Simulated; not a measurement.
The cost of calculations on NaHg2

The system is a crystal of composition NaHg2. A relaxation of cell and atoms at the r²SCAN level (3 atoms, 16×16×16 k mesh) finished in 6.1 min, on 1 thread of an Arm Neoverse V2. Every run below took under ten minutes.

Starting cell: 3 atoms, space group I4/mmm, edges of 5.439 Å, angles of 138.6°, 138.6° and 59.9°, 23.19 Å³ per atom. Relaxations of cell and atoms, computed with an electronic-structure code. Settings: a 16×16×16 k mesh; no spin polarisation. Each run used 1 thread of an Arm Neoverse V2.

Method  Basis        Relaxed volume (Å³/atom)  Gap (eV)  Wall time
PBE     PAW, 420 eV  26.04                     none      2.8 min
r²SCAN  PAW, 500 eV  24.46                     none      6.1 min

No cost ratio is given, since the runs differ in settings.

The r²SCAN run was launched with:
    dft run input.yaml --threads 1 --pin off --max-ram 3072MiB --backend cpu --events-out ev --progress --plain --runs-dir out

Times are wall-clock times, each measured once on a host shared with other jobs, which makes it rough. The times of the program are those of a development build of December 2026. Results belong to these settings; their convergence is not shown here.
